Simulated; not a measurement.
# C3 at 12 levels of theory: results, times and hardware

C3 has 3 atoms, and is taken here as neutral and with spin multiplicity 3, which need not be its ground state. A run at the CCSD(T)/def2-TZVPP level (93 basis functions) finished in 3.4 s, on 4 threads of an Arm Neoverse V2, building on an earlier run. Every run below took under a minute.

Neighbour distances: C–C 1.30 Å. Single points, computed with an electronic-structure code. Settings: unrestricted. Hardware for each run: 4 threads of an Arm Neoverse V2.

| Method | Basis | Energy (hartree) | Correlation energy (hartree) | Wall time | Notes |
| --- | --- | --- | --- | --- | --- |
| PBE-D4 | def2-TZVP (93 functions) | −113.86991 | – | 1.8 s | no search from other starts; started from an earlier run |
| revPBE-D4 | def2-TZVP (93 functions) | −113.99962 | – | 1.8 s | no search from other starts; started from an earlier run |
| B97M-V | def2-TZVP (93 functions) | −114.01534 | – | 8.0 s | no search from other starts; started from an earlier run |
| r²SCAN-D4 | def2-TZVP (93 functions) | −113.94343 | – | 2.7 s | no search from other starts; started from an earlier run |
| HF | def2-TZVP (93 functions) | −113.36184 | – | 2.0 s | no search from other starts; started from an earlier run |
| B3LYP-D4 | 6-31G (27 functions) | −113.94252 | – | 0.95 s | no search from other starts |
| HSE06-D4 | def2-TZVP (93 functions) | −113.84979 | – | 2.3 s | no search from other starts; started from an earlier run |
| PBE0-D4 | def2-TZVP (93 functions) | −113.85569 | – | 14 s | started from an earlier run |
| PBE-QIDH | def2-TZVP (93 functions) | −113.81723 | – | 11 s | 3 frozen orbitals; no search from other starts; started from an earlier run |
| MP2 | def2-TZVP (93 functions) | −113.66759 | −0.30575 | 1.6 s | 3 frozen orbitals; no search from other starts; started from an earlier run |
| RPA@PBE | def2-TZVP (93 functions) | −113.95190 | −0.69540 | 6.0 s | 3 frozen orbitals; no search from other starts; started from an earlier run |
| CCSD(T) | def2-TZVPP (93 functions) | −113.74681 | −0.38497 | 3.4 s | 3 frozen orbitals; no search from other starts; started from an earlier run |

No ratio to PBE-D4/def2-TZVP is drawn for the higher levels, because of different settings or a start from an earlier run. ⟨S²⟩ of the unrestricted determinant reaches 2.69, against 2.00 for a pure spin state. The T1 diagnostic reaches 0.084, so coupled cluster is less dependable here than usual.

The CCSD(T)/def2-TZVPP run was launched with `dft run in.yaml --threads 4 --pin off --events-out ev --progress --plain --max-ram 3916MiB`.

Each time is the wall time of a single run on a shared host, where other jobs can slow it. The program was a development build of December 2026, and later builds may differ in speed. Unless noted, its times include a search for a lower state from other starts. The results hold for the settings shown, and need not be converged.
